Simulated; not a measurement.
# C4H12BrN at 3 levels of theory: results, times and hardware

C4H12BrN has 18 atoms, and is taken here with a charge of +1 and with spin multiplicity 2. A run at the PBE0-D4/def2-TZVP level (275 basis functions) finished in 62 s, on 4 threads of an Arm Neoverse V2. Every run below took under five minutes.

Neighbour distances: C–N 1.49 to 1.51 Å, C–H 1.10 to 1.11 Å. No bond of normal length joins C4H12N and Br, which come within 2.46 Å. Single points, computed with an electronic-structure code. Settings: def2-TZVP (275 functions); unrestricted; no search from other starts. Hardware for each run: 4 threads of an Arm Neoverse V2.

| Method | Energy (hartree) | Wall time | Notes |
| --- | --- | --- | --- |
| LDA | −2782.78944 | 9.0 s | started from an earlier run |
| PBE-D4 | −2787.65878 | 19 s | started from an earlier run |
| PBE0-D4 | −2787.78408 | 62 s |  |

No ratio to PBE-D4 is drawn for PBE0-D4, since the runs differ in settings.

The PBE0-D4 run was launched with `dft run in.yaml --threads 4 --pin off --events-out ev --progress --plain --max-ram 8704MiB`.

Times are wall-clock times, each measured once on a host shared with other jobs, which makes it rough. The times of the program are those of a development build of December 2026. Results belong to these settings; their convergence is not shown here.
